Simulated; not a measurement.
# The cost of calculations on CH6N2O

CH6N2O (SMILES NC(N)O) has 10 atoms, and is taken here as neutral and with spin multiplicity 1. A run at the CCSD(T)/def2-TZVPP level (208 basis functions) needed 63 s, on 2 threads of an AMD EPYC 9B14. Every run below took under five minutes.

Neighbour distances include: C–O 1.42 Å, C–N 1.43 Å, O–H 0.96 Å, N–H 1.01 Å. Single points, computed with an electronic-structure code. Hardware for each run: 2 threads of an AMD EPYC 9B14.

| Method | Basis | Energy (hartree) | Correlation energy (hartree) | HOMO–LUMO gap (eV) | Dipole (D) | Wall time | Notes |
| --- | --- | --- | --- | --- | --- | --- | --- |
| BLYP-D4 | def2-TZVPP (208 functions) | −226.48062 | – | 5.43 | – | 1.4 s |  |
| revPBE-D4 | def2-TZVPP (208 functions) | −226.48927 | – | 5.58 | – | 1.4 s |  |
| B97M-V | def2-TZVPP (208 functions) | −226.49637 | – | 6.28 | – | 5.5 s |  |
| r²SCAN-D4 | def2-TZVPP (208 functions) | −226.41884 | – | 6.66 | 2.03 | 3.3 s | also forces |
| HSE06-D4 | def2-TZVPP (208 functions) | −226.27994 | – | 7.15 | – | 2.3 s |  |
| PBE0-D4 | def2-TZVPP (208 functions) | −226.29170 | – | 7.93 | – | 2.1 s |  |
| r²SCAN0-D4 | def2-TZVPP (208 functions) | −226.38937 | – | 8.67 | – | 3.1 s |  |
| B2PLYP | def2-TZVPP (208 functions) | −226.36823 | – | – | – | 3.6 s | 4 frozen orbitals |
| MP2 | def2-QZVPP (408 functions) | −226.13360 | −0.90707 | – | – | 15 s | 4 frozen orbitals |
| RPA@PBE | def2-TZVPP (208 functions) | −226.50397 | −1.33055 | – | – | 4.0 s | 4 frozen orbitals |
| CCSD(T) | def2-TZVPP (208 functions) | −226.11734 | −0.90190 | – | – | 63 s | 4 frozen orbitals |

At the same numerical settings on the same kind of machine, B2PLYP/def2-TZVPP took about 2.7 times as long as BLYP-D4/def2-TZVPP, RPA@PBE/def2-TZVPP about 2.9 times and CCSD(T)/def2-TZVPP about 46 times. No ratio to BLYP-D4/def2-TZVPP is drawn for r²SCAN-D4/def2-TZVPP or MP2/def2-QZVPP, since the runs differ in settings.

The CCSD(T)/def2-TZVPP run was launched with `dft run in.yaml --threads 2 --pin off --events-out ev --progress --plain --max-ram 4352MiB`.

Each time is the wall time of a single run on a host shared with other jobs, which makes it rough. The program was a development build of December 2026, and later builds may differ in speed. Unless noted, its times include a search for a lower state from other starts. The results hold for the settings shown, and need not be converged.
